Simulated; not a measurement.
# BSi2H7Se: results and run times by method

BSi2H7Se has 11 atoms, and is taken here as neutral and with spin multiplicity 1. A run at the CCSD(T)/def2-TZVPP level (261 basis functions) took 1.9 min, on 4 threads of an AMD EPYC 9B14. Every run below took under five minutes.

Neighbour distances include: Si–Se 2.29 to 2.37 Å, B–Se 2.24 Å, B–Si 1.95 Å, Si–H 1.48 Å. Single points, run with an electronic-structure code. Each run used 4 threads of an AMD EPYC 9B14.

| Method | Basis | Energy (hartree) | Correlation energy (hartree) | HOMO–LUMO gap (eV) | Dipole (D) | Wall time | Notes |
| --- | --- | --- | --- | --- | --- | --- | --- |
| PBE-D4 | def2-TZVPP (261 functions) | −3008.93126 | – | 4.44 | 1.72 | 2.2 s | also forces |
| r²SCAN-D4 | def2-TZVPP (261 functions) | −3009.55565 | – | 4.91 | 1.74 | 4.0 s | also forces |
| PBE0-D4 | def2-TZVPP (261 functions) | −3009.07787 | – | 6.28 | – | 3.0 s |  |
| ωB97M-V | def2-TZVPP (261 functions) | −3009.42487 | – | 10.03 | 1.77 | 9.5 s | also forces |
| ωB97X-V | def2-TZVPP (261 functions) | −3009.31874 | – | 10.43 | – | 7.0 s |  |
| B2PLYP | def2-TZVPP (261 functions) | −3008.97830 | – | – | – | 5.0 s | 20 frozen orbitals |
| MP2 | def2-QZVPP (496 functions) | −3007.54669 | −0.97873 | – | – | 20 s | 20 frozen orbitals |
| CCSD(T) | def2-TZVPP (261 functions) | −3007.23241 | −0.73061 | – | – | 1.9 min | 20 frozen orbitals |

On like hardware and at like settings, r²SCAN-D4/def2-TZVPP took about 1.8 times as long as PBE-D4/def2-TZVPP, and ωB97M-V/def2-TZVPP about 4.4 times. No ratio to PBE-D4/def2-TZVPP is drawn for the other higher levels, since the runs differ in settings.

The CCSD(T)/def2-TZVPP run was launched with `dft run in.yaml --threads 4 --pin off --events-out ev --progress --plain --max-ram 10444MiB`.

Each time is the wall time of a single run on a shared host, where other jobs can slow it. The times of the program are those of a development build of December 2026. Unless noted, its times include a search for a lower state from other starts. The results hold for the settings shown, and need not be converged.
